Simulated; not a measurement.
# MgZn2 at 3 levels of theory: results, times and hardware

The system is a crystal of composition MgZn2. A run at the r²SCAN+rVV10 level (6 atoms, 10×10×2 k mesh) needed 36 s, on 1 thread of an Intel Xeon at 2.3 GHz. Every run below took under a minute.

Cell: 6 atoms, space group P-6m2, edges of 2.948, 2.948 and 13.851 Å, angles of 90°, 90° and 120°, 17.37 Å³ per atom. Single points with forces and stress, computed with an electronic-structure code. Settings: a 10×10×2 k mesh; no spin polarisation. Hardware for each run: 1 thread of an Intel Xeon at 2.3 GHz.
- PBE (plane waves to 420 eV with PAW; also fields on a grid): 14 s; no gap, pressure 0.2 GPa, largest force 0.057 eV/Å
- PBEsol (plane waves to 420 eV with PAW): 11 s; no gap, pressure −2.8 GPa, largest force 0.106 eV/Å
- r²SCAN+rVV10 (plane waves to 500 eV with PAW; also fields on a grid): 36 s; no gap, pressure −3.3 GPa, largest force 0.125 eV/Å

No ratio to PBE is drawn for r²SCAN+rVV10, since the runs differ in settings.

The r²SCAN+rVV10 run was launched with `dft run input.yaml --threads 1 --pin off --max-ram 3584MiB --backend cpu --events-out ev --progress --plain --runs-dir out`.

Each time is the wall time of a single run on a host shared with other jobs, which makes it rough. The program was a development build of December 2026, and later builds may differ in speed. The results hold for the settings shown, and need not be converged.
